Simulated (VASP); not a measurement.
# Timings for Na2SnCl6: PBE and r²SCAN

The system is a crystal of composition Na2SnCl6. A run at the r²SCAN level (9 atoms, 5×5×5 k mesh) finished in 11 min in VASP, with 1 MPI rank on an Intel Xeon.

Cell: 9 atoms, space group Fm-3m, edges of 6.843 Å, angles of 60°, 25.18 Å³ per atom. Single point with forces, stress and fields on a grid, run with VASP 6.6.1. Settings: plane waves to 500 eV with PAW (Cl, Na_pv, Sn_d); a 5×5×5 k mesh; no spin polarisation. PBE took 2.4 min with 1 MPI rank on an Intel Xeon Platinum 8481C (Sapphire Rapids). Result: gap 2.88 eV, pressure 4.4 GPa, largest force 1.013 eV/Å.

The forces show that the atoms are well away from equilibrium.

Another cell: 9 atoms, space group Fm-3m, edges of 6.790 Å, angles of 60°, 24.59 Å³ per atom. Single point with forces and stress, computed with VASP 6.6.1. Settings: plane waves to 550 eV with PAW (Cl, Na_pv, Sn_d); a 5×5×5 k mesh; no spin polarisation. r²SCAN took 11 min with 1 MPI rank on an Intel Xeon. Result: gap 3.50 eV, pressure 4.4 GPa, largest force 1.111 eV/Å.

The forces show that the atoms are well away from equilibrium. The time of r²SCAN includes a first step with PBE, which took 2.8 min.

Each step of the r²SCAN run was launched with `mpirun -np 1 vasp_std > vasp.out`.

Each time is the wall time of a single run on a host shared with other jobs, which makes it rough. Gaps are read on the k mesh, which can miss the band edges. The results hold for the settings shown, and need not be converged.
